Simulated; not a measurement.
# The cost of calculations on C2H7FOSi

C2H7FOSi (SMILES CO[SiH](C)F) has 12 atoms, and is taken here as neutral and with spin multiplicity 1. A run at the CCSD(T)/def2-TZVPP level (264 basis functions) needed 4.0 min, on 4 threads of an Arm Neoverse V1. Every run below took under five minutes.

Neighbour distances include: Si–F 1.60 Å, Si–O 1.63 Å, Si–C 1.84 Å, C–O 1.41 Å. Single points, computed with an electronic-structure code. Each one ran with 4 threads of an Arm Neoverse V1.

| Method | Basis | Energy (hartree) | Correlation energy (hartree) | HOMO–LUMO gap (eV) | Dipole (D) | Wall time | Notes |
| --- | --- | --- | --- | --- | --- | --- | --- |
| BLYP-D4 | def2-TZVPP (264 functions) | −545.16675 | – | 7.29 | – | 2.3 s |  |
| revPBE-D4 | def2-TZVPP (264 functions) | −545.09358 | – | 7.38 | – | 2.3 s |  |
| B97M-V | def2-TZVPP (264 functions) | −545.09268 | – | 7.96 | – | 12 s |  |
| r²SCAN-D4 | def2-TZVPP (264 functions) | −545.07110 | – | 8.20 | 1.16 | 5.5 s | also forces |
| HSE06-D4 | def2-TZVPP (264 functions) | −544.81017 | – | 8.94 | – | 3.8 s |  |
| LC-ωPBE | def2-TZVPP (264 functions) | −544.98956 | – | 14.61 | – | 2.7 s |  |
| PBE0-D4 | def2-TZVPP (264 functions) | −544.82981 | – | 9.71 | – | 4.8 s |  |
| PBE-QIDH | def2-TZVPP (264 functions) | −544.71176 | – | – | – | 6.0 s | 9 frozen orbitals |
| MP2 | def2-QZVPP (508 functions) | −544.35152 | −1.03459 | – | – | 35 s | 9 frozen orbitals |
| RPA@PBE | def2-TZVPP (264 functions) | −544.78733 | −1.55306 | – | – | 6.0 s | 9 frozen orbitals |
| CCSD(T) | def2-TZVPP (264 functions) | −544.32667 | −1.03179 | – | – | 4.0 min | 9 frozen orbitals |

With matching settings and hardware, PBE-QIDH/def2-TZVPP took about 2.6 times as long as BLYP-D4/def2-TZVPP, RPA@PBE/def2-TZVPP about 2.6 times and CCSD(T)/def2-TZVPP about 100 times. No ratio to BLYP-D4/def2-TZVPP is drawn for r²SCAN-D4/def2-TZVPP or MP2/def2-QZVPP, since the runs differ in settings.

The CCSD(T)/def2-TZVPP run was launched with `dft run in.yaml --threads 4 --pin off --events-out ev --progress --plain --max-ram 10444MiB`.

Times are wall-clock times, each measured once on a shared host, where other jobs can slow it. The program was a development build of December 2026, and later builds may differ in speed. Unless noted, its times include a search for a lower state from other starts. Results belong to these settings; their convergence is not shown here.
